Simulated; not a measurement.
# Timings for C12H10BrI: PBE, RPA@PBE and more

C12H10BrI has 24 atoms, and is taken here as neutral and with spin multiplicity 1. A run at the RPA@PBE/def2-SVP level (276 basis functions) needed 29 s, on 4 threads of an Arm Neoverse V1, building on an earlier run.

Neighbour distances: I–Br 3.00 Å, C–I 2.24 Å, C–C 1.39 to 1.41 Å, C–H 1.10 Å. Single points, run with an electronic-structure code. Settings: no search from other starts. Hardware for each run: 4 threads of an Arm Neoverse V1.

| Method | Basis | Energy (hartree) | Correlation energy (hartree) | HOMO–LUMO gap (eV) | Wall time | Notes |
| --- | --- | --- | --- | --- | --- | --- |
| PBE-D4 | def2-SVP (276 functions) | −3333.45198 | – | 1.27 | 7.0 s | core potential; started from an earlier run |
| r²SCAN-D4 | def2-TZVP (530 functions) | −3335.06701 | – | 1.59 | 32 s | core potential; started from an earlier run |
| HF | STO-3G (115 functions) | −9849.78674 | – | 7.68 | 2.2 s |  |
| PBE0-D4 | def2-SVP (276 functions) | −3333.59189 | – | 2.88 | 13 s | core potential; started from an earlier run |
| MP2 | def2-SVP (276 functions) | −3330.44938 | −1.95778 | – | 20 s | 25 frozen orbitals; core potential; started from an earlier run |
| RPA@PBE | def2-SVP (276 functions) | −3331.38942 | −3.00831 | – | 29 s | 25 frozen orbitals; core potential; started from an earlier run |

No ratio to PBE-D4/def2-SVP is drawn for the higher levels, because of different settings or a start from an earlier run.

The RPA@PBE/def2-SVP run was launched with `dft run in.yaml --threads 4 --pin off --events-out ev --progress --plain --max-ram 6963MiB`.

Each time is the wall time of a single run on a shared host, where other jobs can slow it. The times of the program are those of a development build of December 2026. Results belong to these settings; their convergence is not shown here.
